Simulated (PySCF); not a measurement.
How long does PBE0 take for C7H4ClNSe?

C7H4ClNSe (SMILES N#C[Se]c1ccc(Cl)cc1) has 14 atoms, and is taken here as neutral and with spin multiplicity 1. An NMR calculation at the PBE0/pcSseg-1 level (221 basis functions) finished in 81 s in PySCF, on 1 thread of an Intel Xeon Platinum 8259CL (Cascade Lake). Every run below took under five minutes.

Neighbour distances include: C–Se 1.83 to 1.92 Å, C–Cl 1.73 Å, C–N 1.16 Å, C–C 1.39 to 1.40 Å. NMR calculations, computed with PySCF 2.14.0 (with in-house routines). Settings: pcSseg-1 (221 functions); density fitting. Hardware for each run: 1 thread of an Intel Xeon Platinum 8259CL (Cascade Lake).

Method   Mean C shielding (ppm)  Mean H shielding (ppm)  HOMO–LUMO gap (eV)  Wall time  Notes
PBE0     51.4                    23.79                   5.70                81 s       also field gradients and fields on a grid
ωB97X-D  50.4                    23.87                   9.19                76 s

No cost ratio is given, since the runs differ in settings.

Times are wall-clock times, each measured once on a host shared with other jobs, which makes it rough. The results hold for the settings shown, and need not be converged.
